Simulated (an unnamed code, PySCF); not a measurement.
C5H8OS at 3 levels of theory: results, times and hardware

C5H8OS (SMILES COC1CC=CS1) has 15 atoms, and is taken here as neutral and with spin multiplicity 1. An NMR calculation at the PBE0/pcSseg-1 level (166 basis functions) finished in 24 s in PySCF, on 1 thread of an Arm Neoverse V2.

Neighbour distances: C–S 1.75 to 1.87 Å, C–O 1.39 to 1.41 Å, C–C 1.32 to 1.53 Å, C–H 1.07 to 1.10 Å. NMR calculations with field gradients, computed with PySCF 2.14.0 (with in-house routines). Settings: pcSseg-1 (166 functions); density fitting. Hardware for each run: 1 thread of an Arm Neoverse V2.

Method  Mean C shielding (ppm)  Mean H shielding (ppm)  HOMO–LUMO gap (eV)  Wall time  Notes
B97-D   91.1                    27.59                   4.42                28 s       also a triplet excitation
PBE0    94.8                    27.51                   6.43                24 s       also fields on a grid

No cost ratio is given, since the runs differ in settings.

Another geometry was used too. Neighbour distances: C–S 1.75 to 1.86 Å, C–O 1.39 to 1.41 Å, C–C 1.32 to 1.53 Å, C–H 1.07 to 1.10 Å. Single point, computed with the unnamed code. Settings: def2-SVP (142 functions); no search from other starts; r²SCAN-D4 on 4 threads of an Arm Neoverse V2. Result: energy −668.21974 hartree.

The r²SCAN-D4/def2-SVP run was launched with:
    dft run input.yaml --threads 4 --pin off --max-ram 7830MiB --events-out events.jsonl --progress --plain --runs-dir runs

Times are wall-clock times, each measured once on a host shared with other jobs, which makes it rough. The unnamed code was a development build of December 2026. Results belong to these settings; their convergence is not shown here.
